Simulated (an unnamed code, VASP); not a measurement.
# CoTe at 3 levels of theory: results, times and hardware

The system is a crystal of composition CoTe. A run at the HSE06 level (4 atoms, 4×4×3 k mesh) took 30 min in VASP, with 1 MPI rank on an Intel Xeon Platinum 8488C (Sapphire Rapids).

Cell: 4 atoms, space group P6_3/mmc, edges of 3.886, 3.886 and 5.360 Å, angles of 90°, 90° and 120°, 17.52 Å³ per atom. Single points with forces, stress and populations, computed with VASP 6.6.1. Settings: spin-polarised. Each one ran with 1 MPI rank on an Intel Xeon Platinum 8488C (Sapphire Rapids).
- PBE (plane waves to 600 eV with PAW (Co, Te); 6×6×4 mesh): 1.7 min; no gap, pressure 0.1 GPa, net moment 0.23 μB
- HSE06 (plane waves to 450 eV with PAW (Co, Te); 4×4×3 mesh; PRECFOCK = Fast): 30 min; no gap, pressure 9.3 GPa, net moment 0.00 μB

No cost ratio is given, since the runs differ in settings. The time of HSE06 includes a first step with PBE, which took 21 s.

Starting cell: 4 atoms, space group P6_3/mmc, edges of 4.127, 4.127 and 5.266 Å, angles of 90°, 90° and 120°, 19.42 Å³ per atom. Relaxation at fixed volume, run with the unnamed code. Further output: populations. Settings: plane waves to 500 eV with PAW; an 8×8×4 k mesh; spin-polarised; r²SCAN-D3(BJ)-ATM on 4 threads of an Arm Neoverse V1. Result: no gap, net moment 3.07 μB.

Each step of the HSE06 run was launched with `mpirun -np 1 vasp_std > vasp.out`.

Each time is the wall time of a single run on a shared host, where other jobs can slow it. The unnamed code was a development build of December 2026. The 4×4×3 mesh is coarse, and a denser one would cost more. The results hold for the settings shown, and need not be converged.
